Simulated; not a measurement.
# CH4InNO3: results and run times by method

CH4InNO3 (SMILES [NH2][In]([OH])[C](=O)O) has 10 atoms, and is taken here as neutral and with spin multiplicity 1. A run at the RPA@PBE/def2-TZVPP level (261 basis functions) finished in 17 s, on 2 threads of an AMD EPYC 7R13 (Zen 3). Every run below took under a minute.

Neighbour distances include: In–O 1.98 Å, In–N 2.00 Å, In–C 2.19 Å, C–O 1.20 to 1.35 Å. Single points, run with an electronic-structure code. Settings: core potential.

| Method | Basis | Energy (hartree) | Correlation energy (hartree) | HOMO–LUMO gap (eV) | Dipole (D) | Wall time | Hardware | Notes |
| --- | --- | --- | --- | --- | --- | --- | --- | --- |
| BLYP-D4 | def2-TZVPP (261 functions) | −511.16675 | – | 3.90 | – | 4.2 s | 2 threads, AMD EPYC 7R13 (Zen 3) |  |
| revPBE-D4 | def2-TZVPP (261 functions) | −511.22464 | – | 4.04 | – | 4.0 s | 2 threads, AMD EPYC 7R13 (Zen 3) |  |
| B97M-V | def2-TZVPP (261 functions) | −511.16871 | – | 4.40 | – | 13 s | 2 threads, AMD EPYC 7R13 (Zen 3) |  |
| r²SCAN-D4 | def2-TZVPP (261 functions) | −511.16272 | – | 4.49 | 2.63 | 8.0 s | 2 threads, AMD EPYC 7R13 (Zen 3) | also forces |
| HSE06-D4 | def2-TZVPP (261 functions) | −510.88926 | – | 5.45 | – | 7.0 s | 2 threads, AMD EPYC 7R13 (Zen 3) |  |
| PBE0-D4 | def2-TZVPP (261 functions) | −510.90530 | – | 6.23 | – | 6.0 s | 2 threads, AMD EPYC 7R13 (Zen 3) |  |
| r²SCAN0-D4 | def2-TZVPP (261 functions) | −511.07235 | – | 6.56 | – | 9.0 s | 2 threads, AMD EPYC 7R13 (Zen 3) |  |
| PBE-QIDH | def2-TZVPP (261 functions) | −510.64825 | – | – | – | 13 s | 2 threads, AMD EPYC 7R13 (Zen 3) | 9 frozen orbitals |
| MP2 | def2-QZVPP (487 functions) | −510.26922 | −1.64103 | – | – | 9.0 s | 1 × NVIDIA H100 + 2 threads, AMD EPYC 7R13 (Zen 3) | 9 frozen orbitals |
| RPA@PBE | def2-TZVPP (261 functions) | −510.56632 | −2.04525 | – | – | 17 s | 2 threads, AMD EPYC 7R13 (Zen 3) | 9 frozen orbitals |
| CCSD(T) | def2-SVP (116 functions) | −509.19707 | −0.99793 | – | – | 4.8 s | 1 × NVIDIA H100 + 2 threads, AMD EPYC 7R13 (Zen 3) | 9 frozen orbitals |

With matching settings and hardware, B97M-V/def2-TZVPP took about 3.2 times as long as revPBE-D4/def2-TZVPP, PBE0-D4/def2-TZVPP about 1.5 times and PBE-QIDH/def2-TZVPP about 3.2 times. No ratio to revPBE-D4/def2-TZVPP is drawn for some of the others, because of different hardware or settings or possibly different loads on the hosts. A busy host probably lengthened the run of MP2/def2-QZVPP.

The RPA@PBE/def2-TZVPP run was launched with `dft run in.yaml --threads 2 --pin off --events-out ev --progress --plain --max-ram 32768MiB --backend cpu`.

Each time is the wall time of a single run on a host shared with other jobs, which makes it rough. Other jobs may have used the GPU too. The times of the program are those of a development build of December 2026. Unless noted, its times include a search for a lower state from other starts. The results hold for the settings shown, and need not be converged.
